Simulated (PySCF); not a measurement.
# The cost of calculations on C5H7FO2

C5H7FO2 (SMILES C=C(F)C(=O)OCC) has 15 atoms, and is taken here as neutral and with spin multiplicity 1. An NMR calculation at the PBE0/pcSseg-2 level (386 basis functions) needed 40 s in PySCF, on 2 threads of an AMD EPYC 9R14 (Zen 4). Every run below took under a minute.

Neighbour distances: C–F 1.33 Å, C–O 1.20 to 1.43 Å, C–C 1.32 to 1.50 Å, C–H 1.08 to 1.09 Å. NMR calculations, run with PySCF 2.14.0 (with in-house routines). Settings: pcSseg-2 (386 functions); density fitting. Hardware for each run: 2 threads of an AMD EPYC 9R14 (Zen 4).
- KT3: 42 s; mean C shielding 83.2 ppm, mean H shielding 28.30 ppm, HOMO–LUMO gap 4.45 eV
- B97-2: 32 s; mean C shielding 80.3 ppm, mean H shielding 28.25 ppm, HOMO–LUMO gap 6.26 eV
- PBE0 (also field gradients and fields on a grid): 40 s; mean C shielding 79.4 ppm, mean H shielding 28.13 ppm, HOMO–LUMO gap 6.58 eV
- ωB97X-D: 42 s; mean C shielding 78.7 ppm, mean H shielding 28.23 ppm, HOMO–LUMO gap 10.25 eV

With matching settings and hardware, ωB97X-D took about as long as KT3. No ratio to KT3 is drawn for PBE0, since the runs differ in settings.

Each time is the wall time of a single run on a shared host, where other jobs can slow it. Results belong to these settings; their convergence is not shown here.
